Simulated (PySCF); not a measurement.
# What PBE0 and B3LYP cost for C7H12FP

C7H12FP (SMILES CC(C)P1CC=C(F)C1) has 21 atoms, and is taken here as neutral and with spin multiplicity 1. An NMR calculation at the B3LYP/pcSseg-1 level (220 basis functions) needed 44 s in PySCF, on 1 thread of an Arm Neoverse V1. Every run below took under a minute.

Neighbour distances: C–P 1.88 to 1.89 Å, C–F 1.33 Å, C–C 1.33 to 1.52 Å, C–H 1.09 to 1.11 Å. NMR calculations, computed with PySCF 2.14.0 (with in-house routines). Settings: pcSseg-1 (220 functions); density fitting. Hardware for each run: 1 thread of an Arm Neoverse V1.
- B3LYP: 44 s; mean C shielding 119.9 ppm, mean H shielding 29.57 ppm, HOMO–LUMO gap 6.82 eV
- PBE0 (continuum solvent, water): 46 s; mean C shielding 126.4 ppm, mean H shielding 29.32 ppm, HOMO–LUMO gap 7.34 eV

No ratio is drawn from the two times, since the runs differ in settings.

Times are wall-clock times, each measured once on a host shared with other jobs, which makes it rough. Results belong to these settings; their convergence is not shown here.
